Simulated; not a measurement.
# CH3BFLiO: results and run times by method

CH3BFLiO has 8 atoms, and is taken here as neutral and with spin multiplicity 1. A run at the r²SCAN-D4/def2-SVP level (80 basis functions) needed 1.6 s, on 2 threads of an Arm Neoverse V1. Every run below took under ten seconds.

Neighbour distances include: C–F 1.43 Å, B–O 1.28 Å, Li–F 1.85 Å, B–C 1.64 Å. Single points, computed with an electronic-structure code. Each one ran with 2 threads of an Arm Neoverse V1.
- r²SCAN-D4 (def2-SVP, 80 functions; no search from other starts): 1.6 s; energy −247.13239 hartree
- HF (STO-3G, 28 functions): 0.12 s; energy −242.88243 hartree

No ratio is drawn from the two times, since the runs differ in settings.

The r²SCAN-D4/def2-SVP run was launched with `dft run input.yaml --threads 2 --pin off --max-ram 4350MiB --events-out events.jsonl --progress --plain --runs-dir runs`.

Times are wall-clock times, each measured once on a host shared with other jobs, which makes it rough. The program was a development build of December 2026, and later builds may differ in speed. Unless noted, its times include a search for a lower state from other starts. The results hold for the settings shown, and need not be converged.
